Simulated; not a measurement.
# InSi2H3Cl at 4 levels of theory: results, times and hardware

InSi2H3Cl has 7 atoms, and is taken here as neutral and with spin multiplicity 2. A run at the CCSD(T)/def2-SVP level (95 basis functions) needed 11 s, on 2 threads of an Intel Xeon 6975P-C (Granite Rapids). Every run below took under a minute.

Neighbour distances include: In–Cl 2.95 Å, In–Si 2.76 Å, Si–Cl 2.24 Å, Si–Si 2.37 Å. Single points, run with an electronic-structure code. Settings: unrestricted; core potential. Hardware for each run: 2 threads of an Intel Xeon 6975P-C (Granite Rapids).

| Method | Basis | Energy (hartree) | Correlation energy (hartree) | Dipole (D) | Wall time | Notes |
| --- | --- | --- | --- | --- | --- | --- |
| PBE0 | def2-TZVPD (215 functions) | −1230.79127 | – | 3.30 | 10 s | also forces |
| MP2 | def2-TZVPP (218 functions) | −1229.06908 | −0.68142 | – | 10 s | 19 frozen orbitals |
| CCSD(T) | def2-SVP (95 functions) | −1228.47020 | −0.44761 | – | 11 s | 19 frozen orbitals |

No ratio to PBE0/def2-TZVPD is drawn for MP2/def2-TZVPP or CCSD(T)/def2-SVP, since the runs differ in settings.

Another geometry was used too. Neighbour distances include: In–Cl 2.55 Å, In–Si 2.82 Å, Si–Cl 2.60 Å, Si–Si 2.32 Å. Single point, computed with an electronic-structure code. Settings: def2-SVP (95 functions); unrestricted; no search from other starts; core potential. r²SCAN-D4 took 2.0 s on 2 threads of an Intel Xeon 6975P-C (Granite Rapids). Result: energy −1230.79821 hartree.

The CCSD(T)/def2-SVP run was launched with `dft run input.yaml --threads 2 --pin off --max-ram 4350MiB --events-out events.jsonl --progress --plain --runs-dir runs`.

Times are wall-clock times, each measured once on a shared host, where other jobs can slow it. The times of the program are those of a development build of December 2026. Unless noted, its times include a search for a lower state from other starts. Results belong to these settings; their convergence is not shown here.
